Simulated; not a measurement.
# C2H5Si2: results and run times by method

C2H5Si2 (SMILES [SiH+]=CC=[SiH2]) has 9 atoms, and is taken here with a charge of +1 and with spin multiplicity 1. A run at the CCSD(T)/def2-TZVPP level (216 basis functions) finished in 44 s, on 2 threads of an Intel Xeon Platinum 8488C (Sapphire Rapids).

Neighbour distances: Si–C 1.76 to 1.86 Å, C–C 1.37 Å, Si–H 1.47 to 1.52 Å, C–H 1.09 to 1.10 Å. Single points, run with an electronic-structure code. Settings: def2-TZVPP (216 functions). Each run used 2 threads of an Intel Xeon Platinum 8488C (Sapphire Rapids).
- PBE-D4: 2.1 s; energy −657.45863 hartree
- r²SCAN-D4: 3.4 s; energy −657.75076 hartree
- B3LYP-D4: 2.6 s; energy −657.91804 hartree
- PBE0-D4: 2.8 s; energy −657.51591 hartree, HOMO–LUMO gap 3.27 eV
- ωB97M-V: 7.0 s; energy −657.77435 hartree
- CCSD(T) (12 frozen orbitals): 44 s; energy −656.78185 hartree, correlation energy −0.58557 hartree

With matching settings and hardware, r²SCAN-D4 took about 1.6 times as long as PBE-D4, ωB97M-V about 3.3 times and CCSD(T) about 21 times.

The CCSD(T) run was launched with `dft run in.yaml --threads 2 --pin off --events-out ev --progress --plain --max-ram 4352MiB`.

Each time is the wall time of a single run on a host shared with other jobs, which makes it rough. The program was a development build of December 2026, and later builds may differ in speed. Unless noted, its times include a search for a lower state from other starts. The results hold for the settings shown, and need not be converged.
